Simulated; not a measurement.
# CH2OSn at 2 levels of theory: results, times and hardware

CH2OSn (SMILES O=[C]=[SnH2]) has 5 atoms, and is taken here as neutral and with spin multiplicity 3, which need not be its ground state. A run at the PBE0/def2-TZVPD level (151 basis functions) needed 14 s, on 1 thread of an Arm Neoverse V1. Every run below took under a minute.

Neighbour distances: Sn–C 2.39 Å, C–O 1.13 Å, Sn–H 1.79 Å. Single point, run with an electronic-structure code. Settings: def2-TZVPD (151 functions); unrestricted; core potential. PBE0 took 14 s on 1 thread of an Arm Neoverse V1. Result: energy −328.60312 hartree.

Another geometry was used too. Neighbour distances: Sn–C 2.22 Å, C–O 1.13 Å, Sn–H 1.82 Å. Single point, run with an electronic-structure code. Settings: def2-SVP (64 functions); unrestricted; no search from other starts; core potential. r²SCAN-D4 took 5.4 s on 1 thread of an Arm Neoverse V1. Result: energy −328.56787 hartree.

The PBE0/def2-TZVPD run was launched with `dft run input.yaml --threads 1 --pin off --max-ram 2610MiB --events-out events.jsonl --progress --plain --runs-dir runs`.

Each time is the wall time of a single run on a shared host, where other jobs can slow it. The program was a development build of December 2026, and later builds may differ in speed. Unless noted, its times include a search for a lower state from other starts. The results hold for the settings shown, and need not be converged.
